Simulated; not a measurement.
# Zr5N2 at 2 levels of theory: results, times and hardware

The system is a crystal of composition Zr5N2. A run at the r²SCAN level (14 atoms, 12×12×2 k mesh) took 51 s, on 1 thread of an Intel Xeon 6975P-C (Granite Rapids). Every run below took under a minute.

Cell: 14 atoms, space group P6_3/mmc, edges of 3.270, 3.270 and 26.396 Å, angles of 90°, 90° and 120°, 17.46 Å³ per atom. Single points with forces and stress, run with an electronic-structure code. Settings: no spin polarisation. Each run used 1 thread of an Intel Xeon 6975P-C (Granite Rapids).
- PBE (plane waves to 420 eV with PAW; 6×6×1 mesh): 4.5 s; no gap, pressure −0.1 GPa, largest force 0.012 eV/Å
- r²SCAN (plane waves to 500 eV with PAW; 12×12×2 mesh): 51 s; no gap, pressure −0.1 GPa, largest force 0.047 eV/Å

No ratio is drawn from the two times, since the runs differ in settings.

The r²SCAN run was launched with `dft run input.yaml --threads 1 --pin off --max-ram 2560MiB --backend cpu --events-out ev --progress --plain --runs-dir out`.

Each time is the wall time of a single run on a shared host, where other jobs can slow it. The times of the program are those of a development build of December 2026. Results belong to these settings; their convergence is not shown here.
